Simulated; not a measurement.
# How long does r²SCAN take for C2H7GaOS?

C2H7GaOS has 12 atoms, and is taken here as neutral and with spin multiplicity 1. A run at the r²SCAN-D4/def2-SVP level (127 basis functions) took 1.4 s, on 2 threads of an Intel Xeon 6975P-C (Granite Rapids). Every run below took under ten seconds.

Neighbour distances include: Ga–S 2.54 Å, Ga–C 2.02 to 2.04 Å, C–S 1.96 Å, C–O 1.37 Å. Single points, run with an electronic-structure code. Each one ran with 2 threads of an Intel Xeon 6975P-C (Granite Rapids).
- r²SCAN-D4 (def2-SVP, 127 functions; no search from other starts): 1.4 s; energy −2478.06391 hartree, HOMO–LUMO gap 5.46 eV
- HF (STO-3G, 49 functions): 0.24 s; energy −2446.75629 hartree

No cost ratio is given, since the runs differ in settings.

The r²SCAN-D4/def2-SVP run was launched with `dft run input.yaml --threads 2 --pin off --max-ram 5220MiB --events-out events.jsonl --progress --plain --runs-dir runs`.

Each time is the wall time of a single run on a host shared with other jobs, which makes it rough. The times of the program are those of a development build of December 2026. Unless noted, its times include a search for a lower state from other starts. The results hold for the settings shown, and need not be converged.
